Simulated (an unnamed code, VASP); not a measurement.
# What r²SCAN cost for Ca2SiSe4

The system is a crystal of composition Ca2SiSe4. A relaxation of cell and atoms at the r²SCAN+rVV10 level (7 atoms, 4×4×6 k mesh) needed 89 min in VASP, with 1 MPI rank on an AMD EPYC (Zen 3).

Starting cell: 7 atoms, space group P4/mmm, edges of 6.866, 6.866 and 3.796 Å, angles of 90°, 25.56 Å³ per atom. Relaxation of cell and atoms, run with VASP 6.6.1. Settings: plane waves to 550 eV with PAW (Ca_sv, Se, Si); a 4×4×6 k mesh; no spin polarisation. r²SCAN+rVV10 took 89 min with 1 MPI rank on an AMD EPYC (Zen 3). Result: relaxed volume 26.40 Å³/atom, no gap.

The time of r²SCAN+rVV10 includes a first relaxation with PBE, which took 17 min.

Starting cell: 7 atoms, space group P1, edges of 6.871, 6.809 and 3.770 Å, angles of 88.1°, 89.9° and 90.1°, 25.19 Å³ per atom. Relaxation of cell and atoms, computed with the unnamed code. Settings: plane waves to 420 eV with PAW; a 4×4×4 k mesh; no spin polarisation; PBEsol. Result: relaxed volume 28.88 Å³/atom, gap 1.80 eV.

Each step of the r²SCAN+rVV10 run was launched with `mpirun -np 1 vasp_std > vasp.out`.

Each time is the wall time of a single run on a host shared with other jobs, which makes it rough. Gaps are read on the k mesh, which can miss the band edges. Results belong to these settings; their convergence is not shown here.
